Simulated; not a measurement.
Timings for CH10OSi2: PBE, CCSD(T) and more

CH10OSi2 has 14 atoms, and is taken here as neutral and with spin multiplicity 1. A run at the CCSD(T)/def2-TZVPP level (286 basis functions) took 86 s, on 8 threads of an Arm Neoverse V2. Every run below took under five minutes.

Neighbour distances include: Si–Si 2.35 Å, Si–C 1.87 Å, Si–H 1.49 Å, O–H 0.96 Å. No bond of normal length joins CH8Si2 and H2O, which come within 2.69 Å. The geometry need not be a minimum. Single points, computed with an electronic-structure code. Each run used 8 threads of an Arm Neoverse V2.

Method     Basis                       Energy (hartree)  Correlation energy (hartree)  HOMO–LUMO gap (eV)  Wall time  Notes
LDA        def2-TZVPP (286 functions)  −695.07928        –                             –                   0.75 s
PBE-D4     def2-TZVPP (286 functions)  −697.95337        –                             –                   1.1 s
B97M-V     def2-TZVPP (286 functions)  −698.23093        –                             –                   4.5 s
r²SCAN-D4  def2-TZVPP (286 functions)  −698.28115        –                             –                   2.1 s
HF         STO-3G (38 functions)       −688.25089        –                             –                   0.10 s
B3LYP-D4   def2-TZVPP (286 functions)  −698.47179        –                             –                   1.6 s
PBE0-D4    def2-TZVPP (286 functions)  −698.02578        –                             7.93                1.6 s
ωB97M-V    def2-TZVPP (286 functions)  −698.28227        –                             –                   4.3 s
PBE-QIDH   def2-TZVPP (286 functions)  −697.83434        –                             –                   2.9 s      12 frozen orbitals
MP2        def2-QZVPP (554 functions)  −697.27141        −0.75829                      –                   13 s       12 frozen orbitals
RPA@PBE    def2-TZVPP (286 functions)  −697.69262        −1.25751                      –                   3.4 s      12 frozen orbitals
CCSD(T)    def2-TZVPP (286 functions)  −697.28613        −0.79664                      –                   86 s       12 frozen orbitals

At the same numerical settings on the same kind of machine, PBE-QIDH/def2-TZVPP took about 2.6 times as long as PBE-D4/def2-TZVPP, RPA@PBE/def2-TZVPP about 3.1 times and CCSD(T)/def2-TZVPP about 78 times. No ratio to PBE-D4/def2-TZVPP is drawn for MP2/def2-QZVPP, since the runs differ in settings.

The CCSD(T)/def2-TZVPP run was launched with:
    dft run in.yaml --threads 8 --pin off --events-out ev --progress --plain --max-ram 19148MiB

Each time is the wall time of a single run on a host shared with other jobs, which makes it rough. The program was a development build of December 2026, and later builds may differ in speed. Unless noted, its times include a search for a lower state from other starts. The results hold for the settings shown, and need not be converged.
